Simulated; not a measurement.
# How long does r²SCAN take for C4H8Na?

C4H8Na has 13 atoms, and is taken here with a charge of +1 and with spin multiplicity 1. A run at the r²SCAN-D4/def2-SVP level (111 basis functions) took 3.9 s, on 2 threads of an Intel Xeon at 2.5 GHz (Skylake/Cascade Lake). Every run below took under ten seconds.

Neighbour distances: Na–C 2.56 to 3.02 Å, C–C 1.33 to 1.53 Å, C–H 1.08 to 1.10 Å. Single points, run with an electronic-structure code. Hardware for each run: 2 threads of an Intel Xeon at 2.5 GHz (Skylake/Cascade Lake).

| Method | Basis | Energy (hartree) | Wall time | Notes |
| --- | --- | --- | --- | --- |
| r²SCAN-D4 | def2-SVP (111 functions) | −319.02092 | 3.9 s | no search from other starts |
| HF | STO-3G (37 functions) | −314.04795 | 0.50 s |  |

No ratio is drawn from the two times, since the runs differ in settings.

The r²SCAN-D4/def2-SVP run was launched with `dft run input.yaml --threads 2 --pin off --max-ram 4350MiB --events-out events.jsonl --progress --plain --runs-dir runs`.

Each time is the wall time of a single run on a shared host, where other jobs can slow it. The program was a development build of December 2026, and later builds may differ in speed. Unless noted, its times include a search for a lower state from other starts. The results hold for the settings shown, and need not be converged.
